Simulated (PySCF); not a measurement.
# The cost of calculations on CeH16O8

CeH16O8 has 25 atoms, and is taken here with a charge of +3 and with spin multiplicity 1. A run at the TPSSh level (225 basis functions) needed 42 s in PySCF, on 4 threads of an Arm Neoverse V2, building on an earlier run.

Neighbour distances: Ce–O 2.55 Å, O–H 0.98 Å. Single points with forces, computed with PySCF 2.14.0. Settings: Ce lcecp-1-SVP with ECP47, O def2-SVP, H def2-SVP (225 functions); density fitting; one f electron in the core, outside the multiplicity; started from an earlier run. Hardware for each run: 4 threads of an Arm Neoverse V2.
- BP86: 20 s; energy −642.57205 hartree, HOMO–LUMO gap 6.57 eV
- revPBE: 21 s; energy −642.33892 hartree, HOMO–LUMO gap 6.62 eV
- M06-L: 41 s; energy −642.44927 hartree, HOMO–LUMO gap 7.34 eV
- TPSSh: 42 s; energy −642.48096 hartree, HOMO–LUMO gap 7.99 eV

No ratio to BP86 is drawn for M06-L or TPSSh, because of a start from an earlier run.

The TPSSh run was launched with `OMP_NUM_THREADS=4 python run.py`.

Times are wall-clock times, each measured once on a shared host, where other jobs can slow it. Results belong to these settings; their convergence is not shown here.
